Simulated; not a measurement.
# C2H6OSSi at 3 levels of theory: results, times and hardware

C2H6OSSi (SMILES [SiH3]C1OC1S) has 11 atoms, and is taken here as neutral and with spin multiplicity 1. A run at the CCSD(T)/def2-SVP level (108 basis functions) took 20 s, on 2 threads of an AMD EPYC (Zen 3).

Neighbour distances include: C–S 1.80 Å, Si–C 1.90 Å, C–O 1.41 to 1.45 Å, C–C 1.48 Å. Single points, computed with an electronic-structure code. Each one ran with 2 threads of an AMD EPYC (Zen 3).
- MP2 (def2-TZVPP, 261 functions; 13 frozen orbitals): 16 s; energy −841.44343 hartree, correlation energy −0.86997 hartree
- CCSD(T) (def2-SVP, 108 functions; 13 frozen orbitals): 20 s; energy −840.91979 hartree, correlation energy −0.76909 hartree

No ratio is drawn from the two times, since the runs differ in settings.

Another geometry was used too. Neighbour distances include: C–S 1.81 Å, Si–C 1.90 Å, C–O 1.37 to 1.42 Å, C–C 1.46 Å. Single point, computed with an electronic-structure code. Settings: def2-SVP (108 functions); no search from other starts. r²SCAN-D4 took 7.2 s on 2 threads of an AMD EPYC (Zen 3). Result: energy −842.19490 hartree, HOMO–LUMO gap 6.23 eV.

The CCSD(T)/def2-SVP run was launched with `dft run input.yaml --threads 2 --pin off --max-ram 5220MiB --events-out events.jsonl --progress --plain --runs-dir runs`.

Times are wall-clock times, each measured once on a shared host, where other jobs can slow it. The program was a development build of December 2026, and later builds may differ in speed. Unless noted, its times include a search for a lower state from other starts. Results belong to these settings; their convergence is not shown here.
